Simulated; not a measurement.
# How long does CCSD(T) take for TiS2?

TiS2 has 3 atoms, and is taken here with a charge of +1 and with spin multiplicity 4, which need not be its ground state. A run at the CCSD(T)/def2-TZVPP level (148 basis functions) needed 15 s, on 4 threads of an Intel Xeon Platinum 8375C (Ice Lake), building on an earlier run. Every run below took under a minute.

Neighbour distances: Ti–S 2.39 Å, S–S 1.97 Å. Single points, run with an electronic-structure code. Settings: unrestricted; started from an earlier run. Hardware for each run: 4 threads of an Intel Xeon Platinum 8375C (Ice Lake).

| Method | Basis | Energy (hartree) | Correlation energy (hartree) | Wall time | Notes |
| --- | --- | --- | --- | --- | --- |
| BLYP-D4 | def2-TZVP (119 functions) | −1645.65155 | – | 4.2 s | no search from other starts |
| PBE-D4 | def2-TZVP (119 functions) | −1645.05662 | – | 4.3 s | no search from other starts |
| r²SCAN-D4 | def2-TZVP (119 functions) | −1645.53128 | – | 13 s | no search from other starts |
| HF | def2-TZVP (119 functions) | −1643.32849 | – | 1.9 s | no search from other starts |
| CAM-B3LYP-D4 | def2-TZVP (119 functions) | −1645.65940 | – | 13 s | no search from other starts |
| PBE0-D4 | def2-TZVP (119 functions) | −1645.14014 | – | 6.5 s |  |
| r²SCAN0-D4 | def2-TZVP (119 functions) | −1645.50112 | – | 9.0 s | no search from other starts |
| MP2 | def2-TZVP (119 functions) | −1643.88808 | −0.55959 | 1.5 s | 15 frozen orbitals; no search from other starts |
| RPA@PBE | def2-TZVP (119 functions) | −1644.22901 | −0.99072 | 3.9 s | 15 frozen orbitals; no search from other starts |
| CCSD(T) | def2-TZVPP (148 functions) | −1644.02500 | −0.69235 | 15 s | 15 frozen orbitals; no search from other starts |

No ratio to PBE-D4/def2-TZVP is drawn for the higher levels, because of different settings or a start from an earlier run.

The CCSD(T)/def2-TZVPP run was launched with `dft run in.yaml --threads 4 --pin off --events-out ev --progress --plain --max-ram 3916MiB`.

Each time is the wall time of a single run on a shared host, where other jobs can slow it. The times of the program are those of a development build of December 2026. Unless noted, its times include a search for a lower state from other starts. The results hold for the settings shown, and need not be converged.
